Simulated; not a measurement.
The cost of calculations on C3H5BN2O

C3H5BN2O (SMILES Bc1cn(O)cn1) has 12 atoms, and is taken here as neutral and with spin multiplicity 1. A run at the CCSD(T)/def2-SVP level (123 basis functions) finished in 38 s, on 2 threads of an Intel Xeon at 2.5 GHz (Skylake/Cascade Lake). Every run below took under a minute.

Neighbour distances include: N–O 1.35 Å, C–N 1.30 to 1.39 Å, C–C 1.39 Å, B–C 1.52 Å. Single points, run with an electronic-structure code. Each one ran with 2 threads of an Intel Xeon at 2.5 GHz (Skylake/Cascade Lake).

Method   Basis                       Energy (hartree)  Correlation energy (hartree)  Wall time  Notes
MP2      def2-TZVPP (287 functions)  −326.20040        −1.20502                      20 s       7 frozen orbitals
CCSD(T)  def2-SVP (123 functions)    −325.67601        −1.05446                      38 s       7 frozen orbitals

No ratio is drawn from the two times, since the runs differ in settings.

Another geometry was used too. Neighbour distances include: N–O 1.38 Å, C–N 1.29 to 1.38 Å, C–C 1.39 Å, B–C 1.53 Å. Single point, computed with an electronic-structure code. Settings: def2-SVP (123 functions); no search from other starts. r²SCAN-D4 took 3.9 s on 2 threads of an Intel Xeon at 2.5 GHz (Skylake/Cascade Lake). Result: energy −326.38700 hartree, HOMO–LUMO gap 4.33 eV.

The CCSD(T)/def2-SVP run was launched with:
    dft run input.yaml --threads 2 --pin off --max-ram 5220MiB --events-out events.jsonl --progress --plain --runs-dir runs

Times are wall-clock times, each measured once on a host shared with other jobs, which makes it rough. The program was a development build of December 2026, and later builds may differ in speed. Unless noted, its times include a search for a lower state from other starts. The results hold for the settings shown, and need not be converged.
